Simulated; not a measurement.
# Timings for Hf3N2O3: PBE and r²SCAN

The system is a crystal of composition Hf3N2O3. A run at the r²SCAN level (16 atoms, 6×6×2 k mesh) needed 70 s, on 1 thread of an Intel Xeon 6975P-C (Granite Rapids). Every run below took under five minutes.

Cell: 16 atoms, space group Cmcm, edges of 5.603, 5.603 and 10.488 Å, angles of 90°, 90° and 138°, 13.78 Å³ per atom. Single points with forces, stress, populations and field gradients, computed with an electronic-structure code. Settings: a 6×6×2 k mesh; no spin polarisation. Each one ran with 1 thread of an Intel Xeon 6975P-C (Granite Rapids).

| Method | Basis | Gap (eV) | Pressure (GPa) | Largest force (eV/Å) | Wall time | Notes |
| --- | --- | --- | --- | --- | --- | --- |
| PBE | PAW, 420 eV | 3.29 | 6.5 | 0.178 | 36 s |  |
| r²SCAN | PAW, 500 eV | 3.75 | 2.6 | 0.071 | 70 s | also fields on a grid |

No ratio is drawn from the two times, since the runs differ in settings.

The r²SCAN run was launched with `dft run input.yaml --threads 1 --pin off --max-ram 2560MiB --backend cpu --events-out ev --progress --plain --runs-dir out`.

Times are wall-clock times, each measured once on a shared host, where other jobs can slow it. The program was a development build of December 2026, and later builds may differ in speed. Gaps are read on the k mesh, which can miss the band edges. The results hold for the settings shown, and need not be converged.
